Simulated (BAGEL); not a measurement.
# C4H4F: results and run times by method

C4H4F has 9 atoms, and is taken here with a charge of +1 and with spin multiplicity 1. A run at the B3LYP/6-31G* level (78 basis functions) finished in 10 s in BAGEL, on 1 thread of an Arm Neoverse V1. Every run below took under a minute.

Neighbour distances: C–F 1.33 Å, C–C 1.34 to 1.52 Å, C–H 1.07 to 1.09 Å. Single points, computed with BAGEL 1.2.2. Settings: 6-31G* (78 functions); density fitting with qzvpp-jkfit. Hardware for each run: 1 thread of an Arm Neoverse V1.
- HF: 1.3 s; energy −252.81730 hartree, HOMO–LUMO gap 11.16 eV
- B3LYP: 10 s; energy −254.23547 hartree, HOMO–LUMO gap 4.46 eV
- PBE0: 9.6 s; energy −253.95318 hartree, HOMO–LUMO gap 4.85 eV

No ratio to HF is drawn for B3LYP or PBE0, because of a very short run.

The B3LYP run was launched with `BAGEL_NUM_THREADS=1 BAGEL job.json > job.out`.

Times are wall-clock times, each measured once on a host shared with other jobs, which makes it rough. The results hold for the settings shown, and need not be converged.
